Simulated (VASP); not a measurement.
# What PBE and r²SCAN cost for B23SnN24

The system is a supercell of composition B23SnN24 with a charge of +1 per cell. A run at the r²SCAN level (48 atoms, 4×3×2 k mesh) took 7.7 min in VASP, on one NVIDIA H100 GPU and 4 MPI ranks on an AMD EPYC 7R13 (Zen 3).

Cell: 48 atoms, edges of 8.224, 7.505 and 14.851 Å, angles of 80.3°, 36.8° and 62.9°, 9.48 Å³ per atom. Single points with forces and stress, run with VASP 6.6.1. Settings: a 4×3×2 k mesh; no spin polarisation.
- PBE (plane waves to 520 eV with PAW (B, N, Sn_d)): 53 min with 1 MPI rank on an Intel Xeon; largest force 0.049 eV/Å
- r²SCAN (plane waves to 580 eV with PAW (B, N, Sn_d); also field gradients): 7.7 min on one NVIDIA H100 GPU and 4 MPI ranks on an AMD EPYC 7R13 (Zen 3); largest force 0.237 eV/Å

No cost ratio is given, since the runs differ in hardware and settings. The time of r²SCAN includes a first step with PBE, which took 3.7 min. A busy host probably lengthened the run of r²SCAN.

Each step of the r²SCAN run was launched with `mpirun -np 4 vasp_std > vasp.out`.

Times are wall-clock times, each measured once on a host shared with other jobs, which makes it rough. Other jobs may have used the GPU too. Results belong to these settings; their convergence is not shown here.
